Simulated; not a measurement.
# Timings for Ta3Mn: PBEsol and r²SCAN

The system is a crystal of composition Ta3Mn. A relaxation of cell and atoms at the r²SCAN level (4 atoms, 12×12×12 k mesh) took 6.9 min, on 1 thread of an Intel Xeon Platinum 8175M (Skylake). Every run below took under ten minutes.

Starting cell: 4 atoms, space group Fm-3m, edges of 4.512 Å, angles of 60°, 16.24 Å³ per atom. Relaxation of cell and atoms, computed with an electronic-structure code. Further output: populations. Settings: plane waves to 500 eV with PAW; a 12×12×12 k mesh; spin-polarised. r²SCAN took 6.9 min on 1 thread of an Intel Xeon Platinum 8175M (Skylake). Result: relaxed volume 16.53 Å³/atom, no gap, net moment 1.72 μB.

Starting cell: 4 atoms, space group Fm-3m, edges of 4.487 Å, angles of 60°, 15.96 Å³ per atom. Relaxation of cell and atoms, computed with an electronic-structure code. Settings: plane waves to 420 eV with PAW; a 12×12×12 k mesh; no spin polarisation. PBEsol took 47 s on 1 thread of an Arm Neoverse V1. Result: relaxed volume 15.73 Å³/atom, no gap.

The r²SCAN run was launched with `dft run input.yaml --threads 1 --pin off --max-ram 2560MiB --backend cpu --events-out ev --progress --plain --runs-dir out`.

Each time is the wall time of a single run on a shared host, where other jobs can slow it. The program was a development build of December 2026, and later builds may differ in speed. With spin, its times can include a search for a lower state. Some runs may not have reached the lowest state. Results belong to these settings; their convergence is not shown here.
